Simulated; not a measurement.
# AlN2H5ClF: results and run times by method

AlN2H5ClF has 10 atoms, and is taken here as neutral and with spin multiplicity 1. A geometry optimisation at the PBE0/def2-SVP level (103 basis functions) finished in 22 s, on 2 threads of an Intel Xeon 6975P-C (Granite Rapids). Every run below took under a minute.

Neighbour distances at the start: Al–Cl 2.09 Å, Al–F 1.68 Å, Al–N 1.75 Å, N–H 1.01 to 1.04 Å. No bond of normal length joins AlNH2ClF and NH3, which come within 2.13 Å. Geometry optimisation, run with an electronic-structure code. Settings: def2-SVP (103 functions). PBE0 took 22 s on 2 threads of an Intel Xeon 6975P-C (Granite Rapids). Result: energy −914.34764 hartree, dipole 5.50 D.

Neighbour distances at the start: Al–Cl 2.21 Å, Al–F 1.67 Å, Al–N 1.78 Å, N–H 1.02 to 1.04 Å. No bond of normal length joins AlNH2ClF and NH3, which come within 2.58 Å. Geometry optimisation, computed with an electronic-structure code. Settings: 6-31G* (93 functions). BLYP-D4 took 10 s on 2 threads of an AMD EPYC 9R45 (Zen 5). Result: energy −915.12600 hartree, dipole 5.45 D.

The PBE0/def2-SVP run was launched with `dft run input.yaml --threads 2 --pin off --max-ram 3072MiB --backend cpu --events-out ev --progress --plain --runs-dir out`.

Times are wall-clock times, each measured once on a host shared with other jobs, which makes it rough. The program was a development build of December 2026, and later builds may differ in speed. Unless noted, its times include a search for a lower state from other starts. The results hold for the settings shown, and need not be converged.
